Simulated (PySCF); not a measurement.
# C5H9NSi at 2 levels of theory: results, times and hardware

C5H9NSi (SMILES N#CCC1C[SiH2]C1) has 16 atoms, and is taken here as neutral and with spin multiplicity 1. An NMR calculation at the PBE0/pcSseg-1 level (171 basis functions) took 28 s in PySCF, on 1 thread of an Intel Xeon Platinum 8259CL (Cascade Lake). Every run below took under a minute.

Neighbour distances include: Si–C 1.90 Å, C–N 1.16 Å, C–C 1.46 to 1.55 Å, Si–H 1.49 Å. NMR calculations, computed with PySCF 2.14.0 (with in-house routines). Settings: pcSseg-1 (171 functions); density fitting. Each one ran with 1 thread of an Intel Xeon Platinum 8259CL (Cascade Lake).

| Method | Mean C shielding (ppm) | Mean H shielding (ppm) | HOMO–LUMO gap (eV) | Wall time | Notes |
| --- | --- | --- | --- | --- | --- |
| PBE0 | 139.0 | 28.83 | 8.58 | 28 s | continuum solvent, water |
| mPW1PW91 | 139.0 | 29.05 | 8.70 | 27 s |  |

No cost ratio is given, since the runs differ in settings.

Times are wall-clock times, each measured once on a shared host, where other jobs can slow it. The results hold for the settings shown, and need not be converged.
